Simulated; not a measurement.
# What PBE and PBE0 cost for CH5NOSSi

CH5NOSSi (SMILES O[SiH]1NC1S) has 10 atoms, and is taken here as neutral and with spin multiplicity 1. A geometry optimisation at the PBE0/6-31G level (63 basis functions) took 2.5 min, on 1 thread of an Intel Xeon at 2.7 GHz. Every run below took under five minutes.

Neighbour distances at the start include: Si–O 1.62 Å, C–S 1.71 Å, Si–N 1.63 Å, Si–C 2.32 Å. Geometry optimisations, run with an electronic-structure code.

| Method | Basis | Energy (hartree) | Dipole (D) | Wall time | Hardware |
| --- | --- | --- | --- | --- | --- |
| PBE-D4 | def2-SVP (103 functions) | −857.91153 | 3.88 | 26 s | 4 threads, AMD EPYC 7B13 (Zen 3) |
| PBE0 | 6-31G (63 functions) | −858.14693 | 4.84 | 2.5 min | 1 thread, Intel Xeon at 2.7 GHz |

No cost ratio is given, since the runs differ in hardware and settings.

The PBE0/6-31G run was launched with `dft run input.yaml --threads 1 --pin off --max-ram 2048MiB --backend cpu --events-out ev --progress --plain --runs-dir out`.

Each time is the wall time of a single run on a host shared with other jobs, which makes it rough. The times of the program are those of a development build of December 2026. Unless noted, its times include a search for a lower state from other starts. Results belong to these settings; their convergence is not shown here.
